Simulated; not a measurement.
# PbI2: results and run times by method

The system is a crystal of composition PbI2. A run at the G₀W₀@PBE level (3 atoms, 4×4×4 k mesh) finished in 23 min, on 2 threads of an Arm Neoverse V1.

Cell: 3 atoms, space group R3m, edges of 7.865 Å, angles of 32.5°, 41.59 Å³ per atom. Single points, run with an electronic-structure code. Settings: no spin polarisation.
- PBE (plane waves to 420 eV with PAW; 8×8×8 mesh; also forces, stress and bands on a path): 14 s on 2 threads of an Arm Neoverse V1; gap 2.34 eV, pressure 1.3 GPa, largest force 0.031 eV/Å
- r²SCAN (plane waves to 500 eV with PAW; 8×8×8 mesh; also forces, stress and bands on a path): 28 s on 2 threads of an Arm Neoverse V1; gap 2.57 eV, pressure 0.7 GPa, largest force 0.010 eV/Å
- HSE06 (plane waves to 420 eV with PAW; 4×4×4 mesh; also forces and stress): 37 s on 4 threads of an Arm Neoverse V2; gap 2.97 eV, pressure 0.7 GPa, largest force 0.112 eV/Å
- G₀W₀@PBE (plane waves to 420 eV with PAW; 4×4×4 mesh; 469 empty bands; screening to 140 eV; contour deformation): 23 min on 2 threads of an Arm Neoverse V1; gap 3.18 eV

No ratio to PBE is drawn for r²SCAN, HSE06 or G₀W₀@PBE, since the runs differ in hardware or settings. The 3.18 eV of G₀W₀@PBE is a quasiparticle gap; its starting point has 2.35 eV.

Starting cell: 3 atoms, space group R3m, edges of 7.796 Å, angles of 32.8°, 41.18 Å³ per atom. Relaxations of cell and atoms, computed with an electronic-structure code. Settings: a 6×6×6 k mesh; no spin polarisation. Each run used 2 threads of an Intel Xeon at 2.5 GHz (Skylake/Cascade Lake).
- PBE-D4 (plane waves to 420 eV with PAW): 25 s; relaxed volume 41.04 Å³/atom, gap 2.25 eV
- r²SCAN+rVV10 (plane waves to 500 eV with PAW): 3.5 min; relaxed volume 41.59 Å³/atom, gap 2.52 eV

No ratio is drawn from the two times, since the runs differ in settings.

The G₀W₀@PBE run was launched with `dft run input.yaml --threads 2 --pin off --max-ram 3686MiB --backend cpu --events-out ev --progress --plain --runs-dir out`.

Each time is the wall time of a single run on a shared host, where other jobs can slow it. The times of the program are those of a development build of December 2026. Gaps are read on the k mesh, which can miss the band edges. The results hold for the settings shown, and need not be converged.
